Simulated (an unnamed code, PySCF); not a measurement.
# C3H10BNSi2: results and run times by method

C3H10BNSi2 (SMILES CB(C#C[SiH3])N[SiH3]) has 17 atoms, and is taken here as neutral and with spin multiplicity 1. A run at the CCSD(T)/def2-SVP level (156 basis functions) took 38 s in the unnamed code, on 4 threads of an Arm Neoverse V1.

Neighbour distances include: Si–N 1.78 Å, Si–C 1.83 Å, C–C 1.24 Å, B–N 1.42 Å. Single points, computed with the unnamed code. Each one ran with 4 threads of an Arm Neoverse V1.

| Method | Basis | Energy (hartree) | Correlation energy (hartree) | Wall time | Notes |
| --- | --- | --- | --- | --- | --- |
| MP2 | def2-TZVPP (379 functions) | −777.59684 | −1.03398 | 15 s | 15 frozen orbitals |
| CCSD(T) | def2-SVP (156 functions) | −777.09083 | −0.95448 | 38 s | 15 frozen orbitals |

No cost ratio is given, since the runs differ in settings.

Another geometry was used too. Neighbour distances include: Si–N 1.74 Å, Si–C 1.84 Å, B–N 1.41 Å, C–C 1.21 Å. NMR calculation with field gradients and fields on a grid, run with PySCF 2.14.0 (with in-house routines). Settings: pcSseg-1 (183 functions); density fitting; PBE0. Result: mean C shielding 105.6 ppm, mean H shielding 28.43 ppm, HOMO–LUMO gap 6.69 eV.

Another geometry was used too. Neighbour distances include: Si–N 1.74 Å, Si–C 1.84 Å, C–C 1.21 Å, B–N 1.40 Å. Single point, run with the unnamed code. Settings: def2-SVP (156 functions); no search from other starts. r²SCAN-D4 took 2.3 s on 4 threads of an Arm Neoverse V1. Result: energy −778.43864 hartree.

The CCSD(T)/def2-SVP run was launched with `dft run input.yaml --threads 4 --pin off --max-ram 7830MiB --events-out events.jsonl --progress --plain --runs-dir runs`.

Each time is the wall time of a single run on a host shared with other jobs, which makes it rough. The times of the unnamed code are those of a development build of December 2026. Unless noted, its times include a search for a lower state from other starts. The results hold for the settings shown, and need not be converged.
